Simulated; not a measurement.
# BSiH3Br: results and run times by method

BSiH3Br (SMILES Br.[BH-]#[Si-].[H+]) has 6 atoms, and is taken here with a charge of −1 and with spin multiplicity 1. A run at the r²SCAN-D4/def2-SVPD level (109 basis functions) took 0.76 s, on 2 threads of an Intel Xeon 6975P-C (Granite Rapids). Every run below took under ten seconds.

Neighbour distances: B–Si 1.81 Å, Br–H 1.49 Å, B–H 1.17 Å. No bond of normal length joins BSiH, HBr and H, which come within 1.36 Å. Single points, computed with an electronic-structure code. Hardware for each run: 2 threads of an Intel Xeon 6975P-C (Granite Rapids).

| Method | Basis | Energy (hartree) | HOMO–LUMO gap (eV) | Wall time | Notes |
| --- | --- | --- | --- | --- | --- |
| r²SCAN-D4 | def2-SVPD (109 functions) | −2889.70554 | 0.72 | 0.76 s | no search from other starts |
| HF | STO-3G (35 functions) | −2855.92012 | – | 0.10 s |  |

No ratio is drawn from the two times, since the runs differ in settings.

The r²SCAN-D4/def2-SVPD run was launched with `dft run input.yaml --threads 2 --pin off --max-ram 4350MiB --events-out events.jsonl --progress --plain --runs-dir runs`.

Times are wall-clock times, each measured once on a host shared with other jobs, which makes it rough. The times of the program are those of a development build of December 2026. Unless noted, its times include a search for a lower state from other starts. Results belong to these settings; their convergence is not shown here.
